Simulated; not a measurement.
# Timings for CH4NTe: HF and r²SCAN

CH4NTe (SMILES C1N[TeH+]1) has 7 atoms, and is taken here with a charge of +1 and with spin multiplicity 1. A run at the r²SCAN-D4/def2-SVP level (74 basis functions) took 2.1 s, on 2 threads of an Intel Xeon at 2.5 GHz (Skylake/Cascade Lake). Every run below took under ten seconds.

Neighbour distances include: N–Te 2.06 Å, C–Te 2.17 Å, C–N 1.41 Å, Te–H 1.63 Å. Single points, run with an electronic-structure code. Each run used 2 threads of an Intel Xeon at 2.5 GHz (Skylake/Cascade Lake).
- r²SCAN-D4 (def2-SVP, 74 functions; no search from other starts; core potential): 2.1 s; energy −362.91168 hartree
- HF (STO-3G, 41 functions): 0.70 s; energy −6640.33202 hartree

No cost ratio is given, since the runs differ in settings.

The r²SCAN-D4/def2-SVP run was launched with `dft run input.yaml --threads 2 --pin off --max-ram 4350MiB --events-out events.jsonl --progress --plain --runs-dir runs`.

Times are wall-clock times, each measured once on a shared host, where other jobs can slow it. The times of the program are those of a development build of December 2026. Unless noted, its times include a search for a lower state from other starts. The results hold for the settings shown, and need not be converged.
